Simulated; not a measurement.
# What PBE and r²SCAN cost for Ta

The system is a periodic cell of composition Ta. A run at the r²SCAN level (32 atoms, 2×2×2 k mesh) needed 9.8 s, on one NVIDIA H100 GPU and 2 threads of an AMD EPYC 7R13 (Zen 3). Every run below took under ten seconds.

Cell: 32 atoms, space group Im-3m, edges of 9.392 Å, angles of 60°, 18.31 Å³ per atom. Single points with forces and stress, computed with an electronic-structure code. Settings: a 2×2×2 k mesh; no spin polarisation. Hardware for each run: one NVIDIA H100 GPU and 2 threads of an AMD EPYC 7R13 (Zen 3).

| Method | Basis | Gap (eV) | Pressure (GPa) | Wall time |
| --- | --- | --- | --- | --- |
| LDA | PAW (an earlier set), 420 eV | none | −12.1 | 7.2 s |
| PBE | PAW (an earlier set), 420 eV | none | −0.7 | 8.3 s |
| r²SCAN | PAW (an earlier set), 500 eV | none | −2.1 | 9.8 s |

No ratio to PBE is drawn for r²SCAN, since the runs differ in settings.

Each time is the wall time of a single run on a shared host, where other jobs can slow it. Other jobs may have used the GPU too. The program was a development build of December 2026, and later builds may differ in speed. Results belong to these settings; their convergence is not shown here.
